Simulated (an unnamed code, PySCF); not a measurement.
# IBr at 11 levels of theory: results, times and hardware

IBr has 2 atoms, and is taken here with a charge of +1 and with spin multiplicity 2. A run at the CCSD(T)/def2-TZVPP level (98 basis functions) needed 9.0 s in the unnamed code, on 4 threads of an Arm Neoverse V2.

Neighbour distances: I–Br 2.46 Å. Single points, run with the unnamed code. Settings: unrestricted; core potential. Each run used 4 threads of an Arm Neoverse V2.

| Method | Basis | Energy (hartree) | Correlation energy (hartree) | Wall time | Notes |
| --- | --- | --- | --- | --- | --- |
| PBE-D4 | def2-TZVPP (98 functions) | −2871.11972 | – | 1.6 s |  |
| r²SCAN-D4 | def2-TZVPP (98 functions) | −2871.60672 | – | 2.6 s |  |
| B3LYP-D4 | def2-TZVPP (98 functions) | −2871.63290 | – | 1.7 s |  |
| PBE0-D4 | def2-TZVPP (98 functions) | −2871.22171 | – | 1.1 s |  |
| ωB97M-V | def2-TZVPP (98 functions) | −2871.33906 | – | 4.9 s |  |
| B2PLYP | def2-TZVPP (98 functions) | −2870.95473 | – | 2.1 s | 13 frozen orbitals |
| MP2 | def2-QZVPP (171 functions) | −2870.01188 | −1.22305 | 12 s | 13 frozen orbitals |
| CCSD(T) | def2-TZVPP (98 functions) | −2869.48085 | −0.74477 | 9.0 s | 13 frozen orbitals |

No ratio to PBE-D4/def2-TZVPP is drawn for the higher levels, because of different settings or searches for a lower state.

Another geometry was used too. Neighbour distances: I–Br 2.40 Å. Single points, run with PySCF 2.14.0 (with in-house routines). Settings: ma-def2-TZVP (106 functions); unrestricted; density fitting; core potential. Hardware for each run: 1 thread of an Arm Neoverse N1.

| Method | Energy (hartree) |
| --- | --- |
| OPBE | −2872.67787 |
| TPSS-D3(BJ) | −2871.31324 |
| M06-2X | −2871.46184 |

The CCSD(T)/def2-TZVPP run was launched with `dft run in.yaml --threads 4 --pin off --events-out ev --progress --plain --max-ram 10444MiB`.

Each time is the wall time of a single run on a host shared with other jobs, which makes it rough. The times of the unnamed code are those of a development build of December 2026. Unless noted, its times include a search for a lower state from other starts. The results hold for the settings shown, and need not be converged.
